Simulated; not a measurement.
# AlB3O6 at 4 levels of theory: results, times and hardware

The system is a crystal of composition AlB3O6. A run at the HSE06 level (10 atoms, 6×6×4 k mesh) took 2.8 min, on 4 threads of an Intel Xeon Platinum 8375C (Ice Lake). Every run below took under five minutes.

Cell: 10 atoms, space group Cm, edges of 8.120, 8.120 and 4.771 Å, angles of 85.1°, 85.1° and 17.9°, 9.63 Å³ per atom. Single points with forces, stress and bands on a path, run with an electronic-structure code. Settings: no spin polarisation. Each run used 4 threads of an Intel Xeon Platinum 8375C (Ice Lake).
- PBE (plane waves to 420 eV with PAW; 10×10×6 mesh): 12 s; gap 5.15 eV, pressure 5.1 GPa, largest force 0.286 eV/Å
- r²SCAN (plane waves to 500 eV with PAW; 10×10×6 mesh): 24 s; gap 5.63 eV, pressure 0.0 GPa, largest force 0.003 eV/Å
- HSE06 (plane waves to 420 eV with PAW; 6×6×4 mesh): 2.8 min; gap 6.90 eV, pressure −1.1 GPa, largest force 0.188 eV/Å
- PBE0 (plane waves to 420 eV with PAW; 6×6×4 mesh): 2.8 min; gap 7.67 eV, pressure −1.1 GPa, largest force 0.186 eV/Å

No ratio to PBE is drawn for r²SCAN, HSE06 or PBE0, since the runs differ in settings.

Starting cell: 10 atoms, space group Cm, edges of 8.299, 8.299 and 4.848 Å, angles of 83.9°, 83.9° and 17.6°, 10.06 Å³ per atom. Relaxation of cell and atoms, computed with an electronic-structure code. Settings: plane waves to 500 eV with PAW; a 10×10×6 k mesh; no spin polarisation. r²SCAN took 3.7 min on 4 threads of an Intel Xeon Platinum 8375C (Ice Lake). Result: relaxed volume 9.63 Å³/atom, gap 5.63 eV.

The HSE06 run was launched with `dft run input.yaml --threads 4 --pin off --max-ram 6451MiB --backend cpu --events-out ev --progress --plain --runs-dir out`.

Times are wall-clock times, each measured once on a host shared with other jobs, which makes it rough. The program was a development build of December 2026, and later builds may differ in speed. Gaps are read on the k mesh, which can miss the band edges. Results belong to these settings; their convergence is not shown here.
